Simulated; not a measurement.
# How long does CCSD(T) take for C5H9ClOSi?

C5H9ClOSi (SMILES C=CC1(Cl)CCO[SiH2]1) has 17 atoms, and is taken here as neutral and with spin multiplicity 1. A run at the CCSD(T)/def2-SVP level (165 basis functions) needed 71 s, on 4 threads of an Arm Neoverse V1. Every run below took under five minutes.

Neighbour distances include: C–Cl 1.84 Å, Si–O 1.68 Å, Si–C 1.93 Å, C–O 1.43 Å. Single points, run with an electronic-structure code. Hardware for each run: 4 threads of an Arm Neoverse V1.

| Method | Basis | Energy (hartree) | Correlation energy (hartree) | Wall time | Notes |
| --- | --- | --- | --- | --- | --- |
| MP2 | def2-TZVPP (396 functions) | −1019.38449 | −1.37315 | 18 s | 16 frozen orbitals |
| CCSD(T) | def2-SVP (165 functions) | −1018.65141 | −1.20954 | 71 s | 16 frozen orbitals |

No ratio is drawn from the two times, since the runs differ in settings.

Another geometry was used too. Neighbour distances include: C–Cl 1.80 Å, Si–O 1.63 Å, Si–C 1.94 Å, C–O 1.41 Å. Single point, computed with an electronic-structure code. Settings: def2-SVP (165 functions); no search from other starts. r²SCAN-D4 took 3.6 s on 4 threads of an Arm Neoverse V1. Result: energy −1020.22084 hartree.

The CCSD(T)/def2-SVP run was launched with `dft run input.yaml --threads 4 --pin off --max-ram 7830MiB --events-out events.jsonl --progress --plain --runs-dir runs`.

Each time is the wall time of a single run on a shared host, where other jobs can slow it. The program was a development build of December 2026, and later builds may differ in speed. Unless noted, its times include a search for a lower state from other starts. The results hold for the settings shown, and need not be converged.
